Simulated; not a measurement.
C2HMgN: results and run times by method

C2HMgN has 5 atoms, and is taken here as neutral and with spin multiplicity 1. A run at the r²SCAN-D4/def2-SVP level (65 basis functions) took 1.4 s, on 1 thread of an Arm Neoverse V2.

Neighbour distances: Mg–N 1.87 Å, C–N 1.25 Å, C–C 1.24 Å, C–H 1.05 Å. Single points, run with an electronic-structure code. Hardware for each run: 1 thread of an Arm Neoverse V2.

Method     Basis                    Energy (hartree)  Wall time  Notes
r²SCAN-D4  def2-SVP (65 functions)  −331.23026        1.4 s      no search from other starts
HF         STO-3G (25 functions)    −326.00720        0.10 s

No cost ratio is given, since the runs differ in settings.

The r²SCAN-D4/def2-SVP run was launched with:
    dft run input.yaml --threads 1 --pin off --max-ram 2610MiB --events-out events.jsonl --progress --plain --runs-dir runs

Each time is the wall time of a single run on a shared host, where other jobs can slow it. The times of the program are those of a development build of December 2026. Unless noted, its times include a search for a lower state from other starts. Results belong to these settings; their convergence is not shown here.
